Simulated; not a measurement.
# CHBFI: results and run times by method

CHBFI has 5 atoms, and is taken here as neutral and with spin multiplicity 1. A run at the CCSD(T)/def2-TZVPP level (157 basis functions) took 61 s, on 2 threads of an Arm Neoverse V1.

Neighbour distances: I–F 1.98 Å, B–I 1.99 Å, B–C 1.33 Å, C–H 1.07 Å. Single points, run with an electronic-structure code. Settings: def2-TZVPP (157 functions); core potential. Each one ran with 2 threads of an Arm Neoverse V1.

| Method | Energy (hartree) | Correlation energy (hartree) | HOMO–LUMO gap (eV) | Wall time | Notes |
| --- | --- | --- | --- | --- | --- |
| PBE-D4 | −460.82357 | – | – | 1.9 s |  |
| r²SCAN-D4 | −461.03926 | – | – | 3.8 s |  |
| B3LYP-D4 | −461.10836 | – | – | 2.2 s |  |
| PBE0-D4 | −460.83214 | – | 2.48 | 2.2 s |  |
| ωB97M-V | −460.91904 | – | – | 7.0 s |  |
| CCSD(T) | −460.12068 | −1.04653 | – | 61 s | 7 frozen orbitals |

On like hardware and at like settings, r²SCAN-D4 took about 2.0 times as long as PBE-D4, ωB97M-V about 3.7 times and CCSD(T) about 32 times.

The CCSD(T) run was launched with `dft run in.yaml --threads 2 --pin off --events-out ev --progress --plain --max-ram 4352MiB`.

Times are wall-clock times, each measured once on a shared host, where other jobs can slow it. The times of the program are those of a development build of December 2026. Unless noted, its times include a search for a lower state from other starts. Results belong to these settings; their convergence is not shown here.
